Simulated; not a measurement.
What LDA and CCSD(T) cost for C2H3BF2

C2H3BF2 (SMILES FB1CC1F) has 8 atoms, and is taken here as neutral and with spin multiplicity 1. A run at the CCSD(T)/def2-TZVPP level (197 basis functions) needed 77 s, on 2 threads of an Arm Neoverse V2. Every run below took under five minutes.

Neighbour distances include: C–F 1.37 Å, B–F 1.31 Å, C–C 1.56 Å, B–C 1.52 Å. Single points, computed with an electronic-structure code. Each one ran with 2 threads of an Arm Neoverse V2.

Method      Basis                       Energy (hartree)  Correlation energy (hartree)  HOMO–LUMO gap (eV)  Dipole (D)  Wall time  Notes
LDA         def2-TZVPP (197 functions)  −300.39879        –                             3.79                –           1.1 s
BLYP-D4     def2-TZVPP (197 functions)  −302.61465        –                             4.00                –           1.8 s
B97M-V      def2-TZVPP (197 functions)  −302.61024        –                             4.67                –           7.5 s
r²SCAN-D4   def2-TZVPP (197 functions)  −302.52100        –                             4.56                1.73        4.2 s      also forces
HSE06-D4    def2-TZVPP (197 functions)  −302.33616        –                             5.64                –           2.7 s
PBE0-D4     def2-TZVPP (197 functions)  −302.35070        –                             6.44                –           2.4 s
r²SCANh-D4  def2-TZVPP (197 functions)  −302.50621        –                             5.47                –           4.0 s
PBE-QIDH    def2-TZVPP (197 functions)  −302.30355        –                             –                   –           4.3 s      5 frozen orbitals
MP2         def2-QZVPP (375 functions)  −302.15701        −0.98914                      –                   –           15 s       5 frozen orbitals
RPA@PBE     def2-TZVPP (197 functions)  −302.52587        −1.42592                      –                   –           4.4 s      5 frozen orbitals
CCSD(T)     def2-TZVPP (197 functions)  −302.12293        −0.96840                      –                   –           77 s       5 frozen orbitals

On like hardware and at like settings, PBE-QIDH/def2-TZVPP took about 4.1 times as long as LDA/def2-TZVPP, RPA@PBE/def2-TZVPP about 4.2 times and CCSD(T)/def2-TZVPP about 73 times. No ratio to LDA/def2-TZVPP is drawn for r²SCAN-D4/def2-TZVPP or MP2/def2-QZVPP, since the runs differ in settings.

The CCSD(T)/def2-TZVPP run was launched with:
    dft run in.yaml --threads 2 --pin off --events-out ev --progress --plain --max-ram 4352MiB

Each time is the wall time of a single run on a shared host, where other jobs can slow it. The times of the program are those of a development build of December 2026. Unless noted, its times include a search for a lower state from other starts. The results hold for the settings shown, and need not be converged.
